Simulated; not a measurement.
# The cost of calculations on Al2Si

Al2Si has 3 atoms, and is taken here with a charge of −1 and with spin multiplicity 2. A run at the CCSD(T)/def2-TZVPD level (129 basis functions) needed 12 s, on 4 threads of an Arm Neoverse V2, building on an earlier run. Every run below took under a minute.

Neighbour distances: Al–Si 2.37 Å, Al–Al 2.50 Å. Single points, run with an electronic-structure code. Settings: def2-TZVPD (129 functions); unrestricted. Each one ran with 4 threads of an Arm Neoverse V2.
- PBE-D4 (no search from other starts; started from an earlier run): 1.6 s; energy −773.94871 hartree
- r²SCAN-D4 (no search from other starts; started from an earlier run): 3.8 s; energy −774.27088 hartree
- PBE0-D4: 5.5 s; energy −774.00722 hartree
- CCSD(T) (15 frozen orbitals; no search from other starts; started from an earlier run): 12 s; energy −773.02329 hartree, correlation energy −0.29289 hartree

No ratio to PBE-D4 is drawn for r²SCAN-D4, PBE0-D4 or CCSD(T), because of different settings or a start from an earlier run. The highest filled level lies above zero in at least one run, where the extra charge is then held only by the finite basis. ⟨S²⟩ of the unrestricted determinant reaches 1.43, against 0.75 for a pure spin state. The T1 diagnostic reaches 0.093, so coupled cluster is less dependable here than usual.

The CCSD(T) run was launched with `dft run in.yaml --threads 4 --pin off --events-out ev --progress --plain --max-ram 3916MiB`.

Times are wall-clock times, each measured once on a host shared with other jobs, which makes it rough. The times of the program are those of a development build of December 2026. Unless noted, its times include a search for a lower state from other starts. The results hold for the settings shown, and need not be converged.
